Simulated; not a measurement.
# Zn3S3: results and run times by method

Zn3S3 has 6 atoms, and is taken here with a charge of −1 and with spin multiplicity 2. A run at the PBE0-D4/def2-TZVPD level (291 basis functions) needed 35 s, on 4 threads of an Intel Xeon Platinum 8259CL (Cascade Lake).

Neighbour distances: Zn–Zn 2.84 Å, Zn–S 2.19 Å. Single points, computed with an electronic-structure code. Settings: def2-TZVPD (291 functions); unrestricted; no search from other starts. Each one ran with 4 threads of an Intel Xeon Platinum 8259CL (Cascade Lake).

| Method | Energy (hartree) | Wall time | Notes |
| --- | --- | --- | --- |
| PBE-D4 | −6531.78112 | 17 s | started from an earlier run |
| BHLYP-D4 | −6532.93684 | 38 s | started from an earlier run |
| PBE0-D4 | −6531.92002 | 35 s |  |

No ratio to PBE-D4 is drawn for BHLYP-D4 or PBE0-D4, because of different settings or a start from an earlier run. The highest filled level lies above zero in at least one run, where the extra charge is then held only by the finite basis.

The PBE0-D4 run was launched with `dft run in.yaml --threads 4 --pin off --events-out ev --progress --plain --max-ram 8704MiB`.

Times are wall-clock times, each measured once on a host shared with other jobs, which makes it rough. The program was a development build of December 2026, and later builds may differ in speed. The results hold for the settings shown, and need not be converged.
